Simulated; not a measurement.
How long does r²SCAN take for RuInSe3O?

The system is a crystal of composition RuInSe3O. A run at the r²SCAN level (6 atoms, 6×10×6 k mesh) took 4.4 min, on 1 thread of an Arm Neoverse N1. Every run below took under five minutes.

Starting cell: 6 atoms, space group Pm, edges of 5.254, 3.543 and 6.442 Å, angles of 90°, 95.8° and 90°, 19.89 Å³ per atom. Relaxation of cell and atoms, run with an electronic-structure code. Settings: plane waves to 420 eV with PAW; a 6×10×6 k mesh; no spin polarisation. PBE took 4.3 min on 4 threads of an Arm Neoverse N1. Result: relaxed volume 19.88 Å³/atom, no gap.

Another cell: 6 atoms, space group Pm, edges of 5.243, 3.568 and 6.416 Å, angles of 90°, 96.5° and 90°, 19.88 Å³ per atom. Single point with forces and stress, run with an electronic-structure code. Settings: plane waves to 500 eV with PAW; a 6×10×6 k mesh; no spin polarisation. r²SCAN took 4.4 min on 1 thread of an Arm Neoverse N1. Result: no gap, pressure −2.5 GPa, largest force 0.323 eV/Å.

The r²SCAN run was launched with:
    dft run input.yaml --threads 1 --pin off --max-ram 2560MiB --backend cpu --events-out ev --progress --plain --runs-dir out

Times are wall-clock times, each measured once on a host shared with other jobs, which makes it rough. The times of the program are those of a development build of December 2026. The results hold for the settings shown, and need not be converged.
